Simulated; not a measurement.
# How long does CCSD(T) take for C3H9GeNSi?

C3H9GeNSi (SMILES C[Si](C)([GeH3])C#N) has 15 atoms, and is taken here as neutral and with spin multiplicity 1. A run at the CCSD(T)/def2-SVP level (151 basis functions) finished in 93 s, on 2 threads of an Intel Xeon at 2.5 GHz (Skylake/Cascade Lake).

Neighbour distances include: Ge–Si 2.39 Å, Si–C 1.87 to 1.88 Å, C–N 1.16 Å, Ge–H 1.54 to 1.55 Å. Single points, run with an electronic-structure code. Hardware for each run: 2 threads of an Intel Xeon at 2.5 GHz (Skylake/Cascade Lake).
- MP2 (def2-TZVPP, 340 functions; 18 frozen orbitals): 39 s; energy −2538.77640 hartree, correlation energy −1.07664 hartree
- CCSD(T) (def2-SVP, 151 functions; 18 frozen orbitals): 93 s; energy −2538.12335 hartree, correlation energy −0.98864 hartree

No ratio is drawn from the two times, since the runs differ in settings.

Another geometry was used too. Neighbour distances include: Ge–Si 2.36 Å, Si–C 1.88 to 1.90 Å, C–N 1.15 Å, Ge–H 1.50 Å. Single point, run with an electronic-structure code. Settings: def2-SVP (151 functions); no search from other starts. r²SCAN-D4 took 6.3 s on 2 threads of an Intel Xeon at 2.5 GHz (Skylake/Cascade Lake). Result: energy −2540.37745 hartree, HOMO–LUMO gap 6.49 eV.

The CCSD(T)/def2-SVP run was launched with `dft run input.yaml --threads 2 --pin off --max-ram 5220MiB --events-out events.jsonl --progress --plain --runs-dir runs`.

Times are wall-clock times, each measured once on a shared host, where other jobs can slow it. The times of the program are those of a development build of December 2026. Unless noted, its times include a search for a lower state from other starts. Results belong to these settings; their convergence is not shown here.
